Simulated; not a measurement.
# How long does HSE06 take for GaCl3?

The system is a crystal of composition GaCl3. A run at the HSE06 level (8 atoms, 4×4×4 k mesh) took 88 s, on one NVIDIA H100 GPU and 2 threads of an AMD EPYC 7R13 (Zen 3). Every run below took under five minutes.

Cell: 8 atoms, space group C2/m, edges of 6.850, 6.850 and 6.958 Å, angles of 120.6°, 120.6° and 59°, 28.39 Å³ per atom. Single points with forces, stress and bands on a path, computed with an electronic-structure code. Settings: no spin polarisation.

| Method | Basis | k mesh | Gap (eV) | Pressure (GPa) | Largest force (eV/Å) | Wall time | Hardware | Notes |
| --- | --- | --- | --- | --- | --- | --- | --- | --- |
| PBE | PAW, 420 eV | 6×6×6 | 4.12 | 2.3 | 0.277 | 18 s | 2 threads, AMD EPYC 7R13 (Zen 3) | also fields on a grid |
| r²SCAN | PAW, 500 eV | 6×6×6 | 4.75 | 0.6 | 0.025 | 28 s | 2 threads, AMD EPYC 7R13 (Zen 3) |  |
| HSE06 | PAW, 420 eV | 4×4×4 | 5.62 | 1.1 | 0.093 | 88 s | 1 × NVIDIA H100 + 2 threads, AMD EPYC 7R13 (Zen 3) |  |
| PBE0 | PAW, 420 eV | 4×4×4 | 6.37 | 1.0 | 0.109 | 81 s | 1 × NVIDIA H100 + 2 threads, AMD EPYC 7R13 (Zen 3) |  |

No ratio to PBE is drawn for r²SCAN, HSE06 or PBE0, since the runs differ in hardware or settings.

Starting cell: 8 atoms, space group C2/m, edges of 6.930, 6.930 and 7.033 Å, angles of 120.4°, 120.4° and 59.7°, 29.64 Å³ per atom. Relaxation of cell and atoms, run with an electronic-structure code. Further output: fields on a grid. Settings: plane waves to 500 eV with PAW; a 4×4×4 k mesh; no spin polarisation. r²SCAN+rVV10 took 1.8 min on 2 threads of an AMD EPYC 7R13 (Zen 3). Result: relaxed volume 28.38 Å³/atom, gap 4.72 eV.

The r²SCAN+rVV10 run was launched with `dft run input.yaml --threads 2 --pin off --max-ram 29491MiB --backend cpu --events-out ev --progress --plain --runs-dir out`.

Times are wall-clock times, each measured once on a host shared with other jobs, which makes it rough. Other jobs may have used the GPU too. The program was a development build of December 2026, and later builds may differ in speed. Gaps are read on the k mesh, which can miss the band edges. The results hold for the settings shown, and need not be converged.
